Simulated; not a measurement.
Timings for WO2: PBE, B3LYP and more

WO2 has 3 atoms, and is taken here with a charge of −1 and with spin multiplicity 2. A run at the B3LYP-D4/def2-TZVPD level (123 basis functions) finished in 5.5 s, on 4 threads of an Arm Neoverse V1, building on an earlier run. Every run below took under ten seconds.

Neighbour distances: W–O 1.93 Å, O–O 1.44 Å. Single points, run with an electronic-structure code. Settings: def2-TZVPD (123 functions); unrestricted; no search from other starts; core potential; started from an earlier run. Hardware for each run: 4 threads of an Arm Neoverse V1.

Method     Energy (hartree)  Wall time  Notes
PBE-D4     −217.36392        3.7 s      also forces
r²SCAN-D4  −217.43156        9.0 s
B3LYP-D4   −217.48898        5.5 s
BHLYP-D4   −217.24420        6.0 s
PBE0-D4    −217.28837        4.9 s

No ratio to PBE-D4 is drawn for the higher levels, since the runs differ in settings. The highest filled level lies above zero in at least one run, where the extra charge is then held only by the finite basis. ⟨S²⟩ of the unrestricted determinant reaches 1.88, against 0.75 for a pure spin state.

The B3LYP-D4 run was launched with:
    dft run in.yaml --threads 4 --pin off --events-out ev --progress --plain --max-ram 3916MiB

Times are wall-clock times, each measured once on a shared host, where other jobs can slow it. The program was a development build of December 2026, and later builds may differ in speed. The results hold for the settings shown, and need not be converged.
